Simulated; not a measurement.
# How long does CCSD(T) take for Cu3H2?

Cu3H2 has 5 atoms, and is taken here with a charge of +1 and with spin multiplicity 1. A run at the CCSD(T)/def2-TZVP level (147 basis functions) finished in 20 s, on 4 threads of an Arm Neoverse V2, building on an earlier run. Every run below took under a minute.

Neighbour distances: Cu–Cu 2.55 Å, Cu–H 1.56 to 1.61 Å. Single points, computed with an electronic-structure code. Settings: no search from other starts. Each run used 4 threads of an Arm Neoverse V2.

| Method | Basis | Energy (hartree) | Correlation energy (hartree) | HOMO–LUMO gap (eV) | Wall time | Notes |
| --- | --- | --- | --- | --- | --- | --- |
| BLYP-D4 | def2-TZVP (147 functions) | −4922.85572 | – | 2.72 | 1.8 s | started from an earlier run |
| PBE-D4 | def2-TZVP (147 functions) | −4921.82609 | – | 2.82 | 1.6 s | started from an earlier run |
| r²SCAN-D4 | def2-TZVP (147 functions) | −4922.50885 | – | 3.20 | 4.0 s | started from an earlier run; also forces |
| HF | STO-3G (56 functions) | −4861.78394 | – | 5.35 | 1.5 s |  |
| B3LYP-D4 | def2-TZVP (147 functions) | −4922.71134 | – | 4.78 | 2.6 s | started from an earlier run |
| PBE0-D4 | def2-TZVP (147 functions) | −4921.81894 | – | 5.34 | 2.7 s | started from an earlier run |
| r²SCAN0-D4 | def2-TZVP (147 functions) | −4922.35197 | – | 5.59 | 4.7 s | started from an earlier run |
| B2PLYP | def2-TZVP (147 functions) | −4921.64754 | – | – | 4.1 s | 27 frozen orbitals; started from an earlier run |
| RPA@PBE | def2-TZVP (147 functions) | −4919.23936 | −1.59968 | – | 3.2 s | 27 frozen orbitals; started from an earlier run |
| CCSD(T) | def2-TZVP (147 functions) | −4918.94706 | −1.17707 | – | 20 s | 27 frozen orbitals; started from an earlier run |

No ratio to PBE-D4/def2-TZVP is drawn for the higher levels, because of different settings or a start from an earlier run.

The CCSD(T)/def2-TZVP run was launched with `dft run in.yaml --threads 4 --pin off --events-out ev --progress --plain --max-ram 3916MiB`.

Times are wall-clock times, each measured once on a shared host, where other jobs can slow it. The program was a development build of December 2026, and later builds may differ in speed. Results belong to these settings; their convergence is not shown here.
